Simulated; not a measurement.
# The cost of calculations on CAlBCl

CAlBCl (SMILES Cl[C]1=[B][Al]1) has 4 atoms, and is taken here as neutral and with spin multiplicity 2. A run at the r²SCAN-D4/def2-SVP level (64 basis functions) finished in 3.9 s, on 1 thread of an Arm Neoverse V1. Every run below took under ten seconds.

Neighbour distances: C–Cl 1.71 Å, Al–C 2.14 Å, Al–B 1.98 Å, B–C 1.38 Å. Single points, run with an electronic-structure code. Settings: unrestricted. Hardware for each run: 1 thread of an Arm Neoverse V1.

| Method | Basis | Energy (hartree) | Wall time | Notes |
| --- | --- | --- | --- | --- |
| r²SCAN-D4 | def2-SVP (64 functions) | −765.07812 | 3.9 s | no search from other starts |
| HF | STO-3G (28 functions) | −755.17441 | 0.62 s |  |

No ratio is drawn from the two times, since the runs differ in settings. ⟨S²⟩ of the unrestricted determinant reaches 1.68, against 0.75 for a pure spin state.

The r²SCAN-D4/def2-SVP run was launched with `dft run input.yaml --threads 1 --pin off --max-ram 2610MiB --events-out events.jsonl --progress --plain --runs-dir runs`.

Times are wall-clock times, each measured once on a host shared with other jobs, which makes it rough. The program was a development build of December 2026, and later builds may differ in speed. Unless noted, its times include a search for a lower state from other starts. The results hold for the settings shown, and need not be converged.
